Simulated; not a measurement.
# SnNH7O2 at 2 levels of theory: results, times and hardware

SnNH7O2 has 11 atoms, and is taken here as neutral and with spin multiplicity 1. A geometry optimisation at the PBE0-D4/def2-SVP level (103 basis functions) finished in 16 s, on 2 threads of an Arm Neoverse V2. Every run below took under a minute.

Neighbour distances at the start: Sn–O 1.97 to 1.99 Å, Sn–H 1.70 to 1.72 Å, O–H 0.96 Å, N–H 1.02 to 1.04 Å. No bond of normal length joins SnH4O2 and NH3, which come within 2.21 Å. Geometry optimisation, computed with an electronic-structure code. Settings: def2-SVP (103 functions); core potential. PBE0-D4 took 16 s on 2 threads of an Arm Neoverse V2. Result: energy −423.32562 hartree, dipole 4.22 D.

Neighbour distances at the start: Sn–O 1.99 to 2.03 Å, Sn–H 1.71 to 1.74 Å, O–H 0.98 Å, N–H 1.03 to 1.04 Å. No bond of normal length joins SnH4O2 and NH3, which come within 2.17 Å. Geometry optimisation, computed with an electronic-structure code. Settings: def2-SVP (103 functions); core potential. BLYP-D4 took 22 s on 2 threads of an Arm Neoverse V1. Result: energy −423.44368 hartree, dipole 3.99 D.

The PBE0-D4 run was launched with `dft run input.yaml --threads 2 --pin off --max-ram 3072MiB --backend cpu --events-out ev --progress --plain --runs-dir out`.

Each time is the wall time of a single run on a shared host, where other jobs can slow it. The program was a development build of December 2026, and later builds may differ in speed. Unless noted, its times include a search for a lower state from other starts. Results belong to these settings; their convergence is not shown here.
